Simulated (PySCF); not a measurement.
# Timings for C5H9NO: revPBE and PBE0

C5H9NO (SMILES [H]N=CC=CCOC) has 16 atoms, and is taken here as neutral and with spin multiplicity 1. An NMR calculation at the PBE0/pcSseg-1 level (164 basis functions) needed 20 s in PySCF, on 1 thread of an Arm Neoverse V2. Every run below took under a minute.

Neighbour distances include: C–O 1.41 Å, C–N 1.26 Å, C–C 1.33 to 1.50 Å, N–H 1.02 Å. NMR calculations with field gradients, computed with PySCF 2.14.0 (with in-house routines). Settings: density fitting. Each one ran with 1 thread of an Arm Neoverse V2.

| Method | Basis | Mean C shielding (ppm) | Mean H shielding (ppm) | HOMO–LUMO gap (eV) | Wall time | Notes |
| --- | --- | --- | --- | --- | --- | --- |
| revPBE | cc-pVDZ (143 functions) | 82.7 | 25.98 | 3.94 | 19 s | continuum solvent, chloroform; also a triplet excitation |
| PBE0 | pcSseg-1 (164 functions) | 67.2 | 25.92 | 6.29 | 20 s |  |

No cost ratio is given, since the runs differ in settings.

Times are wall-clock times, each measured once on a shared host, where other jobs can slow it. The results hold for the settings shown, and need not be converged.
